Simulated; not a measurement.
# CH2MgOSi: results and run times by method

CH2MgOSi (SMILES C1=[Si]2[MgH-][O+]12) has 6 atoms, and is taken here as neutral and with spin multiplicity 1. A run at the r²SCAN-D4/def2-SVP level (74 basis functions) took 1.4 s, on 2 threads of an Arm Neoverse V1.

Neighbour distances include: Mg–Si 2.49 Å, Si–O 1.71 Å, Si–C 1.82 Å, Mg–O 1.87 Å. Single points, run with an electronic-structure code. Each one ran with 2 threads of an Arm Neoverse V1.

| Method | Basis | Energy (hartree) | Wall time | Notes |
| --- | --- | --- | --- | --- |
| r²SCAN-D4 | def2-SVP (74 functions) | −603.60214 | 1.4 s | no search from other starts |
| HF | STO-3G (30 functions) | −594.95751 | 0.12 s |  |

No cost ratio is given, since the runs differ in settings.

The r²SCAN-D4/def2-SVP run was launched with `dft run input.yaml --threads 2 --pin off --max-ram 4350MiB --events-out events.jsonl --progress --plain --runs-dir runs`.

Each time is the wall time of a single run on a shared host, where other jobs can slow it. The program was a development build of December 2026, and later builds may differ in speed. Unless noted, its times include a search for a lower state from other starts. Results belong to these settings; their convergence is not shown here.
